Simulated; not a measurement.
# C4H9FGeO at 2 levels of theory: results, times and hardware

C4H9FGeO (SMILES CO[C]([GeH3])=CCF) has 16 atoms, and is taken here as neutral and with spin multiplicity 1. A run at the r²SCAN-D4/def2-SVP level (161 basis functions) took 2.2 s, on 4 threads of an Arm Neoverse V2. Every run below took under ten seconds.

Neighbour distances include: Ge–C 1.96 Å, C–F 1.38 Å, C–O 1.36 to 1.41 Å, C–C 1.33 to 1.49 Å. Single points, run with an electronic-structure code. Each run used 4 threads of an Arm Neoverse V2.
- r²SCAN-D4 (def2-SVP, 161 functions; no search from other starts): 2.2 s; energy −2409.15943 hartree
- HF (STO-3G, 57 functions): 0.24 s; energy −2378.47215 hartree

No ratio is drawn from the two times, since the runs differ in settings.

The r²SCAN-D4/def2-SVP run was launched with `dft run input.yaml --threads 4 --pin off --max-ram 7830MiB --events-out events.jsonl --progress --plain --runs-dir runs`.

Times are wall-clock times, each measured once on a host shared with other jobs, which makes it rough. The program was a development build of December 2026, and later builds may differ in speed. Unless noted, its times include a search for a lower state from other starts. The results hold for the settings shown, and need not be converged.
